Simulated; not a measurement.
# B15P15H34: results and run times by method

B15P15H34 has 64 atoms, and is taken here with a charge of +1 and with spin multiplicity 2. A run at the PBE0-D4/def2-SVP level (650 basis functions) took 21 s, on one NVIDIA H100 GPU and 5 threads of an AMD EPYC 7R13 (Zen 3). Every run below took under a minute.

Neighbour distances: B–P 1.94 to 2.01 Å, P–H 1.42 to 1.44 Å, B–H 1.22 to 1.23 Å. Single points, computed with an electronic-structure code. Settings: def2-SVP (650 functions); unrestricted; no search from other starts; density fitting. Each one ran with one NVIDIA H100 GPU and 5 threads of an AMD EPYC 7R13 (Zen 3).

| Method | Energy (hartree) | Wall time | Notes |
| --- | --- | --- | --- |
| PBE-D4 | −5509.12802 | 15 s | started from an earlier run |
| PBE0-D4 | −5509.72097 | 21 s |  |

No cost ratio is given, since the runs differ in settings.

The PBE0-D4 run was launched with `dft run in.yaml --threads 5 --pin off --events-out ev --progress --plain --max-ram 66560MiB --backend cuda --devices 0, --max-vram 37GiB`.

Each time is the wall time of a single run on a host shared with other jobs, which makes it rough. Other jobs may have used the GPU too. The program was a development build of December 2026, and later builds may differ in speed. The results hold for the settings shown, and need not be converged.
